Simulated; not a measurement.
How long does CCSD(T) take for CH3FO2Si?

CH3FO2Si has 8 atoms, and is taken here as neutral and with spin multiplicity 1. A run at the CCSD(T)/def2-TZVPP level (208 basis functions) finished in 94 s, on 2 threads of an Intel Xeon Platinum 8375C (Ice Lake). Every run below took under five minutes.

Neighbour distances include: Si–O 1.67 Å, Si–C 2.15 Å, C–F 1.35 Å, C–O 1.40 Å. Single points, run with an electronic-structure code. Hardware for each run: 2 threads of an Intel Xeon Platinum 8375C (Ice Lake).

Method      Basis                       Energy (hartree)  Correlation energy (hartree)  HOMO–LUMO gap (eV)  Dipole (D)  Wall time  Notes
LDA         def2-TZVPP (208 functions)  −576.67176        –                             5.71                –           2.0 s
revPBE-D4   def2-TZVPP (208 functions)  −579.74307        –                             5.96                –           3.0 s
B97M-V      def2-TZVPP (208 functions)  −579.72919        –                             6.55                –           12 s
r²SCAN-D4   def2-TZVPP (208 functions)  −579.72645        –                             6.64                2.12        6.0 s      also forces
HSE06-D4    def2-TZVPP (208 functions)  −579.44896        –                             7.53                –           4.3 s
PBE0-D4     def2-TZVPP (208 functions)  −579.46823        –                             8.31                –           3.9 s
r²SCANh-D4  def2-TZVPP (208 functions)  −579.70811        –                             7.51                –           6.0 s
B2PLYP      def2-TZVPP (208 functions)  −579.58584        –                             –                   –           6.5 s      9 frozen orbitals
MP2         def2-QZVPP (388 functions)  −579.00470        −1.06878                      –                   –           22 s       9 frozen orbitals
RPA@PBE     def2-TZVPP (208 functions)  −579.38024        −1.53613                      –                   –           7.0 s      9 frozen orbitals
CCSD(T)     def2-TZVPP (208 functions)  −578.95496        −1.04168                      –                   –           94 s       9 frozen orbitals

On like hardware and at like settings, B2PLYP/def2-TZVPP took about 3.3 times as long as LDA/def2-TZVPP, RPA@PBE/def2-TZVPP about 3.6 times and CCSD(T)/def2-TZVPP about 48 times. No ratio to LDA/def2-TZVPP is drawn for r²SCAN-D4/def2-TZVPP or MP2/def2-QZVPP, since the runs differ in settings.

The CCSD(T)/def2-TZVPP run was launched with:
    dft run in.yaml --threads 2 --pin off --events-out ev --progress --plain --max-ram 4352MiB

Times are wall-clock times, each measured once on a host shared with other jobs, which makes it rough. The program was a development build of December 2026, and later builds may differ in speed. Unless noted, its times include a search for a lower state from other starts. Results belong to these settings; their convergence is not shown here.
